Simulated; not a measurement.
# C2H8BClO: results and run times by method

C2H8BClO has 13 atoms, and is taken here with a charge of −1 and with spin multiplicity 2. A run at the PBE0/def2-SVPD level (174 basis functions) finished in 6.3 s, on 2 threads of an Arm Neoverse V1. Every run below took under ten seconds.

Neighbour distances include: B–Cl 1.88 Å, B–O 1.71 Å, B–C 1.59 Å, O–H 0.97 Å. Single point, run with an electronic-structure code. Settings: def2-SVPD (174 functions); unrestricted; no search from other starts. PBE0 took 6.3 s on 2 threads of an Arm Neoverse V1. Result: energy −640.72515 hartree.

Another geometry was used too. Neighbour distances include: B–Cl 1.87 Å, B–O 1.71 Å, B–C 1.58 Å, O–H 0.97 Å. Single point, run with an electronic-structure code. Settings: cc-pVTZ-DK (266 functions); unrestricted. r²SCAN took 8.5 s on 4 threads of an Arm Neoverse V2. Result: energy −642.77929 hartree.

The PBE0/def2-SVPD run was launched with `dft run input.yaml --threads 2 --pin off --max-ram 5220MiB --events-out events.jsonl --progress --plain --runs-dir runs`.

Each time is the wall time of a single run on a host shared with other jobs, which makes it rough. The program was a development build of December 2026, and later builds may differ in speed. Unless noted, its times include a search for a lower state from other starts. The results hold for the settings shown, and need not be converged.
